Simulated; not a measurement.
# CH6BSb: results and run times by method

CH6BSb (SMILES [BH3-][SbH+]=[CH2]) has 9 atoms, and is taken here as neutral and with spin multiplicity 1. A run at the r²SCAN-D4/def2-SVP level (84 basis functions) needed 1.1 s, on 2 threads of an Arm Neoverse V2. Every run below took under ten seconds.

Neighbour distances include: C–Sb 1.98 Å, B–Sb 2.38 Å, Sb–H 1.72 Å, C–H 1.08 Å. Single points, computed with an electronic-structure code. Each run used 2 threads of an Arm Neoverse V2.
- r²SCAN-D4 (def2-SVP, 84 functions; no search from other starts; core potential): 1.1 s; energy −306.70311 hartree
- HF (STO-3G, 43 functions): 0.22 s; energy −6316.51467 hartree

No cost ratio is given, since the runs differ in settings.

The r²SCAN-D4/def2-SVP run was launched with `dft run input.yaml --threads 2 --pin off --max-ram 4350MiB --events-out events.jsonl --progress --plain --runs-dir runs`.

Each time is the wall time of a single run on a host shared with other jobs, which makes it rough. The times of the program are those of a development build of December 2026. Unless noted, its times include a search for a lower state from other starts. Results belong to these settings; their convergence is not shown here.
